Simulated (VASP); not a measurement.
Timings for Si16H5F3: PBEsol and r²SCAN

The system is a slab of composition Si16H5F3. A run at the r²SCAN level (24 atoms, 2×2×1 k mesh) needed 38 min in VASP, with 1 MPI rank on an AMD EPYC (Zen 5).

Cell: 24 atoms, edges of 7.679, 7.679 and 19.129 Å, angles of 90°, 90° and 60°. Single point with forces and stress, run with VASP 6.6.1. Settings: plane waves to 580 eV with PAW (F, H, Si); a 2×2×1 k mesh; no spin polarisation. r²SCAN took 38 min with 1 MPI rank on an AMD EPYC (Zen 5). Result: gap 1.48 eV, largest force 0.213 eV/Å.

The time of r²SCAN includes a first step with PBE, which took 11 min.

Another structure of this composition: 24 atoms, edges of 7.679, 7.679 and 20.129 Å, angles of 90°, 90° and 60°. Single point with forces, stress and fields on a grid, computed with VASP 6.6.1. Settings: plane waves to 520 eV with PAW (F, H, Si); a 2×2×1 k mesh; no spin polarisation. PBEsol took 15 min with 1 MPI rank on an Intel Xeon. Result: gap 0.45 eV, largest force 0.308 eV/Å.

Each step of the r²SCAN run was launched with:
    mpirun -np 1 vasp_std > vasp.out

Times are wall-clock times, each measured once on a shared host, where other jobs can slow it. Gaps lie between the cell's highest filled and lowest empty level on the k mesh. Results belong to these settings; their convergence is not shown here.
